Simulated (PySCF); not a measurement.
C3HCl2FO: results and run times by method

C3HCl2FO (SMILES O=C(Cl)C=C(F)Cl) has 8 atoms, and is taken here as neutral and with spin multiplicity 1. An NMR calculation at the PBE0/pcSseg-1 level (138 basis functions) needed 13 s in PySCF, on 1 thread of an Arm Neoverse V2. Every run below took under a minute.

Neighbour distances include: C–Cl 1.67 to 1.69 Å, C–F 1.36 Å, C–O 1.20 Å, C–C 1.30 to 1.50 Å. TDDFT calculation with polarisability and fields on a grid, computed with PySCF 2.14.0 (with in-house routines). Settings: def2-SVPD (168 functions); density fitting. CAM-B3LYP (5 singlets and 2 triplets) took 21 s on 1 thread of an Arm Neoverse V2. Result: lowest singlet excitation 4.55 eV, HOMO–LUMO gap 8.55 eV.

The geometry is the same as above. NMR calculation with field gradients and fields on a grid, run with PySCF 2.14.0 (with in-house routines). Settings: pcSseg-1 (138 functions); density fitting. PBE0 took 13 s on 1 thread of an Arm Neoverse V2. Result: mean C shielding 34.0 ppm, mean H shielding 24.19 ppm, HOMO–LUMO gap 6.23 eV.

Each time is the wall time of a single run on a shared host, where other jobs can slow it. Results belong to these settings; their convergence is not shown here.
